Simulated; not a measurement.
# FeSi54 at 3 levels of theory: results, times and hardware

The system is a supercell of composition FeSi54. A run at the HSE06 level (55 atoms, 1×1×1 shifted k mesh) took 69 s, on one NVIDIA H100 GPU and 4 threads of an AMD EPYC 7R13 (Zen 3), building on an earlier run. Every run below took under five minutes.

Cell: 55 atoms, edges of 11.603 Å, angles of 60°, 20.08 Å³ per atom. Single points with forces, computed with an electronic-structure code. Settings: spin-polarised; total moment held. Each one ran with one NVIDIA H100 GPU and 4 threads of an AMD EPYC 7R13 (Zen 3).
- PBE (plane waves to 420 eV with PAW (an earlier set); 2×2×2 shifted mesh; started from an earlier run; also populations, field gradients and analysis of states): 29 s; gap 0.55 eV, largest force 0.009 eV/Å, net moment 2.00 μB
- r²SCAN (plane waves to 500 eV with PAW (an earlier set); 2×2×2 shifted mesh): 22 s; gap 0.65 eV, largest force 0.104 eV/Å, net moment 2.00 μB
- HSE06 (plane waves to 420 eV with PAW (an earlier set); 1×1×1 shifted mesh; started from an earlier run; also populations, field gradients and analysis of states): 69 s; largest force 0.247 eV/Å

No ratio to PBE is drawn for r²SCAN or HSE06, since the runs differ in settings. At one k point in this cell, the results of HSE06 may be off.

Times are wall-clock times, each measured once on a host shared with other jobs, which makes it rough. Other jobs may have used the GPU too. The program was a development build of December 2026, and later builds may differ in speed. With spin, its times can include a search for a lower state. Gaps lie between the cell's highest filled and lowest empty level on the k mesh. Some runs may not have reached the lowest state. Results belong to these settings; their convergence is not shown here.
